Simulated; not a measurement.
# FeIr3 at 3 levels of theory: results, times and hardware

The system is a crystal of composition FeIr3. A run at the r²SCAN level (4 atoms, 12×12×12 k mesh) took 18 s, on 1 thread of an AMD EPYC 7B13 (Zen 3). Every run below took under a minute.

Cell: 4 atoms, space group Pm-3m, edges of 3.818 Å, angles of 90°, 13.91 Å³ per atom. Single points with forces and stress, run with an electronic-structure code.

| Method | Basis | k mesh | Gap (eV) | Pressure (GPa) | Net moment (μB) | Wall time | Hardware | Notes |
| --- | --- | --- | --- | --- | --- | --- | --- | --- |
| PBE | PAW, 420 eV | 12×12×12 | none | −8.2 | – | 12 s | 1 thread, Arm Neoverse V1 | no spin polarisation; also fields on a grid |
| PBEsol | PAW, 420 eV | 8×8×8 | none | −9.5 | 2.96 | 5.1 s | 2 threads, Arm Neoverse V2 | spin-polarised |
| r²SCAN | PAW, 500 eV | 12×12×12 | none | −15.4 | – | 18 s | 1 thread, AMD EPYC 7B13 (Zen 3) | no spin polarisation |

No ratio to PBE is drawn for r²SCAN, since the runs differ in hardware and settings.

The r²SCAN run was launched with `dft run input.yaml --threads 1 --pin off --max-ram 2560MiB --backend cpu --events-out ev --progress --plain --runs-dir out`.

Each time is the wall time of a single run on a host shared with other jobs, which makes it rough. The program was a development build of December 2026, and later builds may differ in speed. The results hold for the settings shown, and need not be converged.
